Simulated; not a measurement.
# What HF and r²SCAN cost for CH5FSi3

CH5FSi3 (SMILES C[Si]#[Si][SiH2]F) has 10 atoms, and is taken here as neutral and with spin multiplicity 1. A run at the r²SCAN-D4/def2-SVP level (107 basis functions) took 2.2 s, on 2 threads of an Arm Neoverse V1. Every run below took under ten seconds.

Neighbour distances include: Si–Si 2.28 to 2.30 Å, Si–F 1.63 Å, Si–C 1.94 Å, Si–H 1.47 Å. Single points, computed with an electronic-structure code. Each one ran with 2 threads of an Arm Neoverse V1.

| Method | Basis | Energy (hartree) | Wall time | Notes |
| --- | --- | --- | --- | --- |
| r²SCAN-D4 | def2-SVP (107 functions) | −1008.84241 | 2.2 s | no search from other starts |
| HF | STO-3G (42 functions) | −995.05239 | 0.20 s |  |

No ratio is drawn from the two times, since the runs differ in settings.

The r²SCAN-D4/def2-SVP run was launched with `dft run input.yaml --threads 2 --pin off --max-ram 4350MiB --events-out events.jsonl --progress --plain --runs-dir runs`.

Each time is the wall time of a single run on a shared host, where other jobs can slow it. The program was a development build of December 2026, and later builds may differ in speed. Unless noted, its times include a search for a lower state from other starts. Results belong to these settings; their convergence is not shown here.
